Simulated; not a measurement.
# The cost of calculations on OsO3F2

The system is a periodic cell of composition OsO3F2. A run at the r²SCAN level (24 atoms, 5×5×2 k mesh) finished in 2.1 min, on 1 thread of an Arm Neoverse V2. Every run below took under five minutes.

Cell: 24 atoms, space group P2_1/c, edges of 5.432, 4.948 and 12.112 Å, angles of 90°, 99.1° and 90°, 13.39 Å³ per atom. Single points with forces and stress, run with an electronic-structure code. Settings: no spin polarisation.

| Method | Basis | k mesh | Gap (eV) | Pressure (GPa) | Largest force (eV/Å) | Wall time | Hardware | Notes |
| --- | --- | --- | --- | --- | --- | --- | --- | --- |
| PBE | PAW, 420 eV | 4×4×2 | 2.41 | 2.3 | 0.133 | 14 s | 4 threads, Arm Neoverse V1 |  |
| r²SCAN | PAW, 500 eV | 5×5×2 | 2.66 | −3.9 | 0.959 | 2.1 min | 1 thread, Arm Neoverse V2 | also populations, fields on a grid and field gradients |

No ratio is drawn from the two times, since the runs differ in hardware and settings.

The r²SCAN run was launched with `dft run input.yaml --threads 1 --pin off --max-ram 2560MiB --backend cpu --events-out ev --progress --plain --runs-dir out`.

Each time is the wall time of a single run on a shared host, where other jobs can slow it. The times of the program are those of a development build of December 2026. Gaps are read on the k mesh, which can miss the band edges. The results hold for the settings shown, and need not be converged.
